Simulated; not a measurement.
# AlBNH3: results and run times by method

AlBNH3 (SMILES B=[N][AlH2]) has 6 atoms, and is taken here as neutral and with spin multiplicity 1. A run at the CCSD(T)/def2-TZVPP level (146 basis functions) finished in 43 s, on 1 thread of an AMD EPYC (Zen 3).

Neighbour distances: Al–N 1.78 Å, B–N 1.26 Å, Al–H 1.58 Å, B–H 1.18 Å. Single points, computed with an electronic-structure code. Each run used 1 thread of an AMD EPYC (Zen 3).
- PBE0 (def2-TZVPD, 144 functions; also forces): 13 s; energy −323.67724 hartree, HOMO–LUMO gap 6.60 eV, dipole 1.13 D
- CCSD(T) (def2-TZVPP, 146 functions; 7 frozen orbitals): 43 s; energy −323.28788 hartree, correlation energy −0.41142 hartree

No cost ratio is given, since the runs differ in settings. A busy host probably lengthened the runs of PBE0/def2-TZVPD and CCSD(T)/def2-TZVPP.

Another geometry was used too. Neighbour distances: Al–N 1.78 Å, B–N 1.27 Å, Al–H 1.54 Å, B–H 1.14 Å. Single point, run with an electronic-structure code. Settings: def2-SVP (61 functions); no search from other starts. r²SCAN-D4 took 3.9 s on 1 thread of an AMD EPYC (Zen 3). Result: energy −323.64257 hartree.

A busy host probably lengthened the run of r²SCAN-D4.

The CCSD(T)/def2-TZVPP run was launched with `dft run input.yaml --threads 1 --pin off --max-ram 2610MiB --events-out events.jsonl --progress --plain --runs-dir runs`.

Times are wall-clock times, each measured once on a shared host, where other jobs can slow it. The times of the program are those of a development build of December 2026. Unless noted, its times include a search for a lower state from other starts. The results hold for the settings shown, and need not be converged.
